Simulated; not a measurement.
C2H4FSi at 6 levels of theory: results, times and hardware

C2H4FSi has 8 atoms, and is taken here with a charge of +1 and with spin multiplicity 1. A run at the CCSD(T)/def2-TZVPP level (191 basis functions) took 54 s, on 2 threads of an Arm Neoverse V1. Every run below took under a minute.

Neighbour distances: Si–C 1.80 Å, C–C 1.35 Å, F–H 0.94 Å, C–H 1.08 to 1.10 Å. No bond of normal length joins C2H3Si and HF, which come within 2.13 Å. Single points, run with an electronic-structure code. Settings: def2-TZVPP (191 functions). Each one ran with 2 threads of an Arm Neoverse V1.

Method     Energy (hartree)  Correlation energy (hartree)  HOMO–LUMO gap (eV)  Wall time  Notes
PBE-D4     −467.34741        –                             –                   2.2 s
r²SCAN-D4  −467.56827        –                             –                   4.4 s
B3LYP-D4   −467.72611        –                             –                   3.7 s
PBE0-D4    −467.37863        –                             5.25                3.5 s
ωB97M-V    −467.61609        –                             –                   9.5 s
CCSD(T)    −466.92394        −0.72289                      –                   54 s       8 frozen orbitals

On like hardware and at like settings, r²SCAN-D4 took about 2.0 times as long as PBE-D4, ωB97M-V about 4.3 times and CCSD(T) about 24 times.

The CCSD(T) run was launched with:
    dft run in.yaml --threads 2 --pin off --events-out ev --progress --plain --max-ram 4352MiB

Times are wall-clock times, each measured once on a shared host, where other jobs can slow it. The times of the program are those of a development build of December 2026. Unless noted, its times include a search for a lower state from other starts. The results hold for the settings shown, and need not be converged.
